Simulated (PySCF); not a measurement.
# The cost of calculations on C4H10BO

C4H10BO (SMILES O[BH2-]C1CCC1) has 16 atoms, and is taken here with a charge of −1 and with spin multiplicity 1. A TDDFT calculation at the B3LYP/def2-SVPD level (203 basis functions) took 17 s in PySCF, on 1 thread of an AMD EPYC 9R14 (Zen 4). Every run below took under a minute.

Neighbour distances include: B–O 1.51 Å, C–C 1.53 to 1.55 Å, B–C 1.66 Å, O–H 0.96 Å. NMR calculation with field gradients, run with PySCF 2.14.0 (with in-house routines). Settings: def2-SVP (134 functions); density fitting; continuum solvent, tetrahydrofuran. PBE0 took 11 s on 1 thread of an Arm Neoverse V2. Result: mean C shielding 172.3 ppm, mean H shielding 30.42 ppm, HOMO–LUMO gap 7.38 eV.

Another geometry was used too. Neighbour distances include: B–O 1.48 Å, C–C 1.54 to 1.55 Å, B–C 1.64 Å, O–H 0.96 Å. TDDFT calculation with polarisability, run with PySCF 2.14.0 (with in-house routines). Settings: def2-SVPD (203 functions); density fitting; continuum solvent, methanol. B3LYP (6 singlets) took 17 s on 1 thread of an AMD EPYC 9R14 (Zen 4). Result: lowest singlet excitation 5.16 eV, HOMO–LUMO gap 6.10 eV.

Each time is the wall time of a single run on a host shared with other jobs, which makes it rough. The results hold for the settings shown, and need not be converged.
